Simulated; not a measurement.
# The cost of calculations on YbTl

The system is a crystal of composition YbTl. A relaxation of cell and atoms at the r²SCAN level (2 atoms, 8×8×8 k mesh) took 1.7 s, on 8 threads of an AMD EPYC 9R45 (Zen 5). Every run below took under ten seconds.

Starting cell: 2 atoms, space group Pm-3m, edges of 3.839 Å, angles of 90°, 28.28 Å³ per atom. Relaxations of cell and atoms, computed with an electronic-structure code. Settings: an 8×8×8 k mesh; no spin polarisation.

| Method | Basis | Relaxed volume (Å³/atom) | Gap (eV) | Wall time | Hardware | Notes |
| --- | --- | --- | --- | --- | --- | --- |
| PBE | PAW, 420 eV | 28.53 | none | 1.3 s | 8 threads, Intel Xeon Platinum 8488C (Sapphire Rapids) |  |
| PBEsol | PAW, 420 eV | 26.56 | none | 2.0 s | 8 threads, Intel Xeon Platinum 8488C (Sapphire Rapids) |  |
| r²SCAN | PAW, 500 eV | 27.32 | none | 1.7 s | 8 threads, AMD EPYC 9R45 (Zen 5) | also fields on a grid |

No ratio to PBE is drawn for r²SCAN, since the runs differ in hardware and settings.

The r²SCAN run was launched with `dft run input.yaml --threads 8 --pin off --max-ram 14336MiB --backend cpu --events-out ev --progress --plain --runs-dir out`.

Times are wall-clock times, each measured once on a shared host, where other jobs can slow it. The program was a development build of December 2026, and later builds may differ in speed. Results belong to these settings; their convergence is not shown here.
